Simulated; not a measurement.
# The cost of calculations on C10H8

The system is C10H8 in a periodic box. A run at the r²SCAN level (18 atoms, 1×1×1 k mesh) needed 73 s, on 8 threads of an AMD EPYC (Zen 3).

Cell: 18 atoms, edges of 16.807, 15.520 and 11.000 Å, angles of 90°. Single points with forces, computed with an electronic-structure code. Settings: a 1×1×1 k mesh; no spin polarisation. Each run used 8 threads of an AMD EPYC (Zen 3).
- LDA (plane waves to 420 eV with PAW): 19 s; gap 3.37 eV, largest force 0.628 eV/Å
- PBE (plane waves to 420 eV with PAW): 22 s; gap 3.39 eV, largest force 0.015 eV/Å
- r²SCAN (plane waves to 500 eV with PAW): 73 s; gap 3.64 eV, largest force 0.252 eV/Å

No ratio to PBE is drawn for r²SCAN, since the runs differ in settings.

The r²SCAN run was launched with `dft run input.yaml --threads 8 --pin off --max-ram 14336MiB --backend cpu --events-out ev --progress --plain --runs-dir out`.

Times are wall-clock times, each measured once on a host shared with other jobs, which makes it rough. The times of the program are those of a development build of December 2026. Gaps lie between the cell's highest filled and lowest empty level on the k mesh. The results hold for the settings shown, and need not be converged.
